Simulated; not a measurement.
# CH7BClNSi: results and run times by method

CH7BClNSi (SMILES CB(N)[SiH2]Cl) has 12 atoms, and is taken here as neutral and with spin multiplicity 1. A run at the CCSD(T)/def2-TZVPP level (275 basis functions) took 2.6 min, on 4 threads of an Arm Neoverse V2.

Neighbour distances include: Si–Cl 2.08 Å, B–Si 2.02 Å, B–N 1.39 Å, B–C 1.57 Å. Single points, computed with an electronic-structure code. Hardware for each run: 4 threads of an Arm Neoverse V2.

| Method | Basis | Energy (hartree) | Correlation energy (hartree) | HOMO–LUMO gap (eV) | Dipole (D) | Wall time | Notes |
| --- | --- | --- | --- | --- | --- | --- | --- |
| PBE-D4 | def2-TZVPP (275 functions) | −871.28225 | – | 4.82 | 3.43 | 2.7 s | also forces |
| r²SCAN-D4 | def2-TZVPP (275 functions) | −871.65522 | – | 5.34 | 3.45 | 4.7 s | also forces |
| B3LYP-D4 | def2-TZVPP (275 functions) | −871.84749 | – | 6.60 | 3.43 | 4.8 s | also forces |
| PBE0-D4 | def2-TZVPP (275 functions) | −871.36826 | – | 6.97 | – | 3.1 s |  |
| ωB97X-V | def2-TZVPP (275 functions) | −871.63711 | – | 11.45 | – | 8.0 s |  |
| B2PLYP | def2-TZVPP (275 functions) | −871.42226 | – | – | – | 5.0 s | 13 frozen orbitals |
| MP2 | def2-QZVPP (521 functions) | −870.57643 | −0.86456 | – | – | 25 s | 13 frozen orbitals |
| CCSD(T) | def2-TZVPP (275 functions) | −870.58212 | −0.89771 | – | – | 2.6 min | 13 frozen orbitals |

With matching settings and hardware, r²SCAN-D4/def2-TZVPP took about 1.8 times as long as PBE-D4/def2-TZVPP, and B3LYP-D4/def2-TZVPP about 1.8 times. No ratio to PBE-D4/def2-TZVPP is drawn for the other higher levels, since the runs differ in settings.

The CCSD(T)/def2-TZVPP run was launched with `dft run in.yaml --threads 4 --pin off --events-out ev --progress --plain --max-ram 10444MiB`.

Times are wall-clock times, each measured once on a shared host, where other jobs can slow it. The times of the program are those of a development build of December 2026. Unless noted, its times include a search for a lower state from other starts. The results hold for the settings shown, and need not be converged.
